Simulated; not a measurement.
What HF and r²SCAN cost for SiH2Br2

SiH2Br2 has 5 atoms, and is taken here as neutral and with spin multiplicity 1. A run at the r²SCAN-D4/def2-SVP level (92 basis functions) finished in 1.7 s, on 1 thread of an Intel Xeon Platinum 8488C (Sapphire Rapids).

Neighbour distances: Si–Br 2.26 Å. No bond of normal length joins SiBr2, H and H, which come within 0.78 Å. Single points, computed with an electronic-structure code. Each run used 1 thread of an Intel Xeon Platinum 8488C (Sapphire Rapids).

Method     Basis                    Energy (hartree)  Wall time  Notes
r²SCAN-D4  def2-SVP (92 functions)  −5438.27370       1.7 s      no search from other starts
HF         STO-3G (47 functions)    −5376.10902       0.38 s

No ratio is drawn from the two times, since the runs differ in settings.

The r²SCAN-D4/def2-SVP run was launched with:
    dft run input.yaml --threads 1 --pin off --max-ram 2610MiB --events-out events.jsonl --progress --plain --runs-dir runs

Each time is the wall time of a single run on a shared host, where other jobs can slow it. The program was a development build of December 2026, and later builds may differ in speed. Unless noted, its times include a search for a lower state from other starts. The results hold for the settings shown, and need not be converged.
